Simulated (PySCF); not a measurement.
The cost of calculations on C7H12N2

C7H12N2 (SMILES C#CCNN=C(C)CC) has 21 atoms, and is taken here as neutral and with spin multiplicity 1. An NMR calculation at the PBE0/pcSseg-1 level (213 basis functions) needed 39 s in PySCF, on 1 thread of an Arm Neoverse V1. Every run below took under a minute.

Neighbour distances include: N–N 1.35 Å, C–N 1.28 to 1.44 Å, C–C 1.21 to 1.53 Å, N–H 1.02 Å. NMR calculations, run with PySCF 2.14.0 (with in-house routines). Settings: pcSseg-1 (213 functions); density fitting. Hardware for each run: 1 thread of an Arm Neoverse V1.

Method  Mean C shielding (ppm)  Mean H shielding (ppm)  HOMO–LUMO gap (eV)  Wall time  Notes
PBE     121.9                   28.96                   4.32                57 s
PBE0    124.5                   28.90                   6.53                39 s       continuum solvent, water

No ratio is drawn from the two times, since the runs differ in settings.

Times are wall-clock times, each measured once on a host shared with other jobs, which makes it rough. The results hold for the settings shown, and need not be converged.
